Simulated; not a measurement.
# C2H4Mg: results and run times by method

C2H4Mg has 7 atoms, and is taken here as neutral and with spin multiplicity 1. A run at the r²SCAN-D4/def2-SVP level (66 basis functions) took 0.70 s, on 1 thread of an Intel Xeon 6975P-C (Granite Rapids). Every run below took under ten seconds.

Neighbour distances: C–C 1.20 Å, Mg–H 1.63 Å, C–H 1.06 Å. No bond of normal length joins C2H2 and MgH2, which come within 2.71 Å. Single points, computed with an electronic-structure code. Hardware for each run: 1 thread of an Intel Xeon 6975P-C (Granite Rapids).

| Method | Basis | Energy (hartree) | HOMO–LUMO gap (eV) | Wall time | Notes |
| --- | --- | --- | --- | --- | --- |
| r²SCAN-D4 | def2-SVP (66 functions) | −278.35649 | 4.63 | 0.70 s | no search from other starts |
| HF | STO-3G (23 functions) | −274.07325 | – | 0.08 s |  |

No ratio is drawn from the two times, since the runs differ in settings.

The r²SCAN-D4/def2-SVP run was launched with `dft run input.yaml --threads 1 --pin off --max-ram 2610MiB --events-out events.jsonl --progress --plain --runs-dir runs`.

Each time is the wall time of a single run on a shared host, where other jobs can slow it. The program was a development build of December 2026, and later builds may differ in speed. Unless noted, its times include a search for a lower state from other starts. Results belong to these settings; their convergence is not shown here.
